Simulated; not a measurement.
# How long does r²SCAN take for ZrTiC2?

The system is a crystal of composition ZrTiC2. A run at the r²SCAN level (4 atoms, 10×10×8 k mesh) took 29 s, on 1 thread of an Intel Xeon 6975P-C (Granite Rapids). Every run below took under a minute.

Cell: 4 atoms, space group P4/mmm, edges of 3.224, 3.224 and 4.536 Å, angles of 90°, 11.78 Å³ per atom. Single points with forces and stress, run with an electronic-structure code. Settings: no spin polarisation.
- LDA (plane waves to 520 eV with PAW; 6×6×4 mesh): 0.74 s on 4 threads of an Arm Neoverse V1; no gap, pressure −11.9 GPa
- PBE (plane waves to 420 eV with PAW; 8×8×6 mesh; also fields on a grid): 2.5 s on 2 threads of an Arm Neoverse V1; no gap, pressure −1.1 GPa
- r²SCAN (plane waves to 500 eV with PAW; 10×10×8 mesh; also Bader charges and fields on a grid): 29 s on 1 thread of an Intel Xeon 6975P-C (Granite Rapids); no gap, pressure −1.3 GPa

No ratio to PBE is drawn for r²SCAN, since the runs differ in hardware and settings.

The r²SCAN run was launched with `dft run input.yaml --threads 1 --pin off --max-ram 2560MiB --backend cpu --events-out ev --progress --plain --runs-dir out`.

Times are wall-clock times, each measured once on a host shared with other jobs, which makes it rough. The times of the program are those of a development build of December 2026. Results belong to these settings; their convergence is not shown here.
